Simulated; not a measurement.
# The cost of calculations on Sr2ScNbO6

The system is a crystal of composition Sr2ScNbO6. A run at the HSE06 level (10 atoms, 4×4×4 k mesh) needed 75 s, on 4 threads of an Arm Neoverse V2. Every run below took under five minutes.

Cell: 10 atoms, space group Fm-3m, edges of 5.723 Å, angles of 60°, 13.26 Å³ per atom. Single points with forces, stress and bands on a path, computed with an electronic-structure code. Settings: no spin polarisation. Each one ran with 4 threads of an Arm Neoverse V2.

| Method | Basis | k mesh | Gap (eV) | Pressure (GPa) | Largest force (eV/Å) | Wall time | Notes |
| --- | --- | --- | --- | --- | --- | --- | --- |
| PBE | PAW, 420 eV | 6×6×6 | 2.82 | 3.3 | 0.121 | 5.3 s | also fields on a grid |
| r²SCAN | PAW, 500 eV | 6×6×6 | 3.27 | 0.0 | 0.001 | 5.4 s |  |
| HSE06 | PAW, 420 eV | 4×4×4 | 4.28 | −1.4 | 0.245 | 75 s | also fields on a grid |
| PBE0 | PAW, 420 eV | 4×4×4 | 5.04 | −1.5 | 0.241 | 78 s | also fields on a grid |

No ratio to PBE is drawn for r²SCAN, HSE06 or PBE0, since the runs differ in settings.

Starting cell: 10 atoms, space group Fm-3m, edges of 5.762 Å, angles of 60°, 13.53 Å³ per atom. Relaxation of cell and atoms, run with an electronic-structure code. Settings: plane waves to 500 eV with PAW; a 6×6×6 k mesh; no spin polarisation. r²SCAN took 14 s on 4 threads of an Arm Neoverse V2. Result: relaxed volume 13.26 Å³/atom, gap 3.27 eV.

The HSE06 run was launched with `dft run input.yaml --threads 4 --pin off --max-ram 5529MiB --backend cpu --events-out ev --progress --plain --runs-dir out`.

Times are wall-clock times, each measured once on a host shared with other jobs, which makes it rough. The times of the program are those of a development build of December 2026. Gaps are read on the k mesh, which can miss the band edges. Results belong to these settings; their convergence is not shown here.
